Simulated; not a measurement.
# The cost of calculations on VN4H12O

VN4H12O has 18 atoms, and is taken here with a charge of +3 and with spin multiplicity 1. A run at the PBE0-D4/def2-TZVP level (272 basis functions) took 9.5 s, on 4 threads of an Intel Xeon Platinum 8259CL (Cascade Lake). Every run below took under a minute.

Neighbour distances: V–O 1.54 Å, V–N 2.16 Å, N–H 1.04 Å. Single points, computed with an electronic-structure code. Settings: def2-TZVP (272 functions); no search from other starts. Hardware for each run: 4 threads of an Intel Xeon Platinum 8259CL (Cascade Lake).
- PBE-D4 (started from an earlier run): 6.5 s; energy −1244.00112 hartree, HOMO–LUMO gap 2.57 eV
- PBE0-D4: 9.5 s; energy −1243.97648 hartree, HOMO–LUMO gap 5.45 eV
- ωB97M-V (started from an earlier run): 25 s; energy −1244.30966 hartree, HOMO–LUMO gap 10.17 eV

No ratio to PBE-D4 is drawn for PBE0-D4 or ωB97M-V, because of different settings or a start from an earlier run.

The PBE0-D4 run was launched with `dft run in.yaml --threads 4 --pin off --events-out ev --progress --plain --max-ram 8704MiB`.

Each time is the wall time of a single run on a shared host, where other jobs can slow it. The times of the program are those of a development build of December 2026. The results hold for the settings shown, and need not be converged.
